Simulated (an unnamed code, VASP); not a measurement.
# How long does r²SCAN take for CaSb3?

The system is a crystal of composition CaSb3. A relaxation of cell and atoms at the r²SCAN level (4 atoms, 7×7×7 k mesh) needed 36 s in the unnamed code, on 2 threads of an Arm Neoverse V1, building on an earlier run.

Starting cell: 4 atoms, space group Pm-3m, edges of 4.906 Å, angles of 90°, 29.52 Å³ per atom. Relaxation of cell and atoms, run with the unnamed code. Further output: DOS, Bader charges, populations and fields on a grid. Settings: plane waves to 500 eV with PAW; a 7×7×7 k mesh; no spin polarisation; started from an earlier run. r²SCAN took 36 s on 2 threads of an Arm Neoverse V1. Result: relaxed volume 27.53 Å³/atom, no gap.

Another cell: 4 atoms, space group Pm-3m, edges of 4.793 Å, angles of 90°, 27.52 Å³ per atom. Single point with populations, run with VASP 6.6.1. Settings: plane waves to 520 eV with PAW (Ca_sv, Sb); a 4×4×4 shifted k mesh; noncollinear spin; LDA+SOC. Result: pressure −3.0 GPa.

The r²SCAN run was launched with `dft run input.yaml --threads 2 --pin off --max-ram 2560MiB --backend cpu --events-out ev --progress --plain --runs-dir out`.

Each time is the wall time of a single run on a host shared with other jobs, which makes it rough. The unnamed code was a development build of December 2026, and later builds may differ in speed. Results belong to these settings; their convergence is not shown here.
